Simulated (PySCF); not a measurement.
# C6H8O2: results and run times by method

C6H8O2 (SMILES C=CCOC(=O)C=C) has 16 atoms, and is taken here as neutral and with spin multiplicity 1. An NMR calculation at the PBE0/pcSseg-1 level (176 basis functions) finished in 21 s in PySCF, on 1 thread of an Arm Neoverse V1. Every run below took under a minute.

Neighbour distances: C–O 1.21 to 1.43 Å, C–C 1.32 to 1.49 Å, C–H 1.08 to 1.10 Å. NMR calculations, run with PySCF 2.14.0 (with in-house routines). Settings: density fitting. Each one ran with 1 thread of an Arm Neoverse V1.

| Method | Basis | Mean C shielding (ppm) | Mean H shielding (ppm) | HOMO–LUMO gap (eV) | Wall time | Notes |
| --- | --- | --- | --- | --- | --- | --- |
| BHandHLYP | def2-SVP (152 functions) | 72.2 | 26.41 | 8.73 | 19 s |  |
| PBE0 | pcSseg-1 (176 functions) | 55.6 | 25.87 | 6.49 | 21 s | also field gradients |
| WP04 | pcSseg-1 (176 functions) | 44.4 | 26.42 | 5.38 | 27 s | also fields on a grid |

No ratio to BHandHLYP/def2-SVP is drawn for PBE0/pcSseg-1 or WP04/pcSseg-1, since the runs differ in settings.

Times are wall-clock times, each measured once on a shared host, where other jobs can slow it. The results hold for the settings shown, and need not be converged.
